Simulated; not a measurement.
# How long does r²SCAN take for ZrMo30?

The system is a supercell of composition ZrMo30. A run at the r²SCAN level (31 atoms, 2×2×2 k mesh) needed 5.8 s, on one NVIDIA H100 GPU and 2 threads of an AMD EPYC 7R13 (Zen 3). Every run below took under a minute.

Cell: 31 atoms, edges of 8.942 Å, angles of 60°, 16.31 Å³ per atom. Single points with forces, computed with an electronic-structure code. Settings: no spin polarisation. Each run used one NVIDIA H100 GPU and 2 threads of an AMD EPYC 7R13 (Zen 3).

| Method | Basis | k mesh | Gap (eV) | Largest force (eV/Å) | Wall time |
| --- | --- | --- | --- | --- | --- |
| PBE | PAW (an earlier set), 420 eV | 4×4×4 | none | 0.286 | 20 s |
| r²SCAN | PAW (an earlier set), 500 eV | 2×2×2 | none | 0.082 | 5.8 s |

No cost ratio is given, since the runs differ in settings.

Each time is the wall time of a single run on a host shared with other jobs, which makes it rough. Other jobs may have used the GPU too. The times of the program are those of a development build of December 2026. The results hold for the settings shown, and need not be converged.
